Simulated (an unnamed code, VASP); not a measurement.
# The cost of calculations on RbZr2P3

The system is a crystal of composition RbZr2P3. A relaxation of cell and atoms at the r²SCAN+rVV10 level (6 atoms, 6×6×6 k mesh) took 42 min in VASP, with 1 MPI rank on an AMD EPYC (Zen 5).

Starting cell: 6 atoms, space group P6/mmm, edges of 6.752, 6.752 and 3.455 Å, angles of 90°, 90° and 120°, 22.73 Å³ per atom. Relaxation of cell and atoms, computed with VASP 6.6.1. Settings: plane waves to 550 eV with PAW (P, Rb_sv, Zr_sv); a 6×6×6 k mesh; no spin polarisation. r²SCAN+rVV10 took 42 min with 1 MPI rank on an AMD EPYC (Zen 5). Result: relaxed volume 23.36 Å³/atom, no gap.

The time of r²SCAN+rVV10 includes a first relaxation with PBE, which took 5.5 min.

Starting cell: 12 atoms, space group P1, edges of 6.735, 6.722 and 6.897 Å, angles of 90°, 90.9° and 118.9°, 22.77 Å³ per atom. Relaxation of cell and atoms, computed with the unnamed code. Further output: fields on a grid. Settings: plane waves to 420 eV with PAW; a 6×6×4 k mesh; no spin polarisation; PBEsol. Result: relaxed volume 22.61 Å³/atom, no gap.

Each step of the r²SCAN+rVV10 run was launched with `mpirun -np 1 vasp_std > vasp.out`.

Each time is the wall time of a single run on a host shared with other jobs, which makes it rough. The results hold for the settings shown, and need not be converged.
